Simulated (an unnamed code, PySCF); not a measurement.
# What r²SCAN cost for C4H8B2

C4H8B2 (SMILES BC#CBCC) has 14 atoms, and is taken here as neutral and with spin multiplicity 1.

Neighbour distances: C–C 1.23 to 1.53 Å, B–C 1.48 to 1.58 Å, C–H 1.09 to 1.10 Å, B–H 1.17 Å. Single points, computed with the unnamed code. Hardware for each run: 2 threads of an Intel Xeon at 2.7 GHz.

| Method | Basis | Energy (hartree) | Wall time | Notes |
| --- | --- | --- | --- | --- |
| r²SCAN-D4 | def2-SVP (124 functions) | −206.57756 | 3.3 s | no search from other starts |
| HF | STO-3G (38 functions) | −202.96714 | 0.54 s |  |

No ratio is drawn from the two times, since the runs differ in settings.

Neighbour distances: C–C 1.23 to 1.53 Å, B–C 1.48 to 1.58 Å, C–H 1.09 to 1.10 Å, B–H 1.17 Å. NMR calculation with field gradients, computed with PySCF 2.14.0 (with in-house routines). Settings: pcSseg-1 (142 functions); density fitting; PBE0. Result: mean C shielding 89.8 ppm, mean H shielding 28.28 ppm, HOMO–LUMO gap 6.05 eV.

The r²SCAN-D4/def2-SVP run was launched with `dft run input.yaml --threads 2 --pin off --max-ram 4350MiB --events-out events.jsonl --progress --plain --runs-dir runs`.

Times are wall-clock times, each measured once on a shared host, where other jobs can slow it. The times of the unnamed code are those of a development build of December 2026. Unless noted, its times include a search for a lower state from other starts. Results belong to these settings; their convergence is not shown here.
